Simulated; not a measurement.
# SnGe7: results and run times by method

SnGe7 has 8 atoms, and is taken here as neutral and with spin multiplicity 1. A run at the PBE0-D4/def2-TZVP level (386 basis functions) needed 51 s, on 4 threads of an Arm Neoverse V1, building on an earlier run. Every run below took under a minute.

Neighbour distances: Sn–Ge 2.69 Å, Ge–Ge 2.58 to 2.78 Å. Single points, run with an electronic-structure code. Settings: def2-TZVP (386 functions); no search from other starts; core potential; started from an earlier run. Each one ran with 4 threads of an Arm Neoverse V1.
- PBE-D4 (also forces): 18 s; energy −14751.41019 hartree, HOMO–LUMO gap 0.86 eV, dipole 1.54 D
- r²SCAN-D4: 34 s; energy −14753.56522 hartree, HOMO–LUMO gap 0.93 eV
- PBE0-D4: 51 s; energy −14751.74299 hartree, HOMO–LUMO gap 1.84 eV

No ratio to PBE-D4 is drawn for r²SCAN-D4 or PBE0-D4, since the runs differ in settings.

The PBE0-D4 run was launched with `dft run in.yaml --threads 4 --pin off --events-out ev --progress --plain --max-ram 6963MiB`.

Each time is the wall time of a single run on a shared host, where other jobs can slow it. The program was a development build of December 2026, and later builds may differ in speed. The results hold for the settings shown, and need not be converged.
